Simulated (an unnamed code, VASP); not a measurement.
# How long does B3LYP take for WC?

The system is a crystal of composition WC. A relaxation of cell and atoms at the B3LYP level (2 atoms, 5×5×5 k mesh) finished in 82 s in the unnamed code, on one NVIDIA H100 GPU and 2 threads of an AMD EPYC 7R13 (Zen 3).

Starting cell: 2 atoms, space group F-43m, edges of 3.256 Å, angles of 60°, 12.20 Å³ per atom. Relaxations of cell and atoms, computed with the unnamed code. Settings: plane waves to 420 eV with PAW; no spin polarisation.

| Method | k mesh | Relaxed volume (Å³/atom) | Gap (eV) | Wall time | Hardware |
| --- | --- | --- | --- | --- | --- |
| PBE | 6×6×6 | 12.98 | none | 3.4 s | 1 thread, Arm Neoverse V1 |
| HF | 5×5×5 | 12.81 | none | 71 s | 1 × NVIDIA H100 + 2 threads, AMD EPYC 7R13 (Zen 3) |
| B3LYP | 5×5×5 | 13.05 | none | 82 s | 1 × NVIDIA H100 + 2 threads, AMD EPYC 7R13 (Zen 3) |
| HSE06 | 5×5×5 | 12.65 | none | 58 s | 1 × NVIDIA H100 + 2 threads, AMD EPYC 7R13 (Zen 3) |
| PBE0 | 5×5×5 | 12.65 | none | 77 s | 1 × NVIDIA H100 + 2 threads, AMD EPYC 7R13 (Zen 3) |

No ratio to PBE is drawn for B3LYP, HSE06 or PBE0, since the runs differ in hardware and settings.

Starting cell: 2 atoms, space group F-43m, edges of 3.383 Å, angles of 60°, 13.69 Å³ per atom. Relaxations of cell and atoms, run with VASP 6.6.1. Settings: an 8×8×8 k mesh; no spin polarisation.

| Method | Basis | Relaxed volume (Å³/atom) | Gap (eV) |
| --- | --- | --- | --- |
| PBE | PAW (C, W_sv), 600 eV | 13.02 | none |
| r²SCAN | PAW (C, W_sv), 660 eV | 12.86 | none |

Each step of the r²SCAN run was launched with `mpirun -np 1 vasp_std > vasp.out`.

Each time is the wall time of a single run on a shared host, where other jobs can slow it. Other jobs may have used the GPU too. The unnamed code was a development build of December 2026, and later builds may differ in speed. The 5×5×5 mesh is coarse, and a denser one would cost more. Results belong to these settings; their convergence is not shown here.
